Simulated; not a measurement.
Timings for C2H2OSe: PBE, CCSD(T) and more

C2H2OSe has 6 atoms, and is taken here as neutral and with spin multiplicity 1. A run at the CCSD(T)/def2-TZVPP level (169 basis functions) finished in 20 s, on 2 threads of an Intel Xeon 6975P-C (Granite Rapids). Every run below took under a minute.

Neighbour distances: C–Se 1.67 Å, C–O 1.12 Å, H–H 0.75 Å. No bond of normal length joins CSe, CO and H2, which come within 2.90 Å. Single points, run with an electronic-structure code. Settings: def2-TZVPP (169 functions). Each one ran with 2 threads of an Intel Xeon 6975P-C (Granite Rapids).

Method     Energy (hartree)  Correlation energy (hartree)  HOMO–LUMO gap (eV)  Wall time  Notes
PBE-D4     −2553.56950       –                             –                   1.1 s
r²SCAN-D4  −2554.00570       –                             –                   1.5 s
B3LYP-D4   −2554.15351       –                             –                   1.6 s
PBE0-D4    −2553.63671       –                             6.03                1.6 s
ωB97M-V    −2553.92792       –                             –                   3.6 s
CCSD(T)    −2552.39347       −0.84946                      –                   20 s       12 frozen orbitals

On like hardware and at like settings, r²SCAN-D4 took about 1.4 times as long as PBE-D4, ωB97M-V about 3.4 times and CCSD(T) about 19 times.

The CCSD(T) run was launched with:
    dft run in.yaml --threads 2 --pin off --events-out ev --progress --plain --max-ram 4352MiB

Each time is the wall time of a single run on a shared host, where other jobs can slow it. The times of the program are those of a development build of December 2026. Unless noted, its times include a search for a lower state from other starts. Results belong to these settings; their convergence is not shown here.
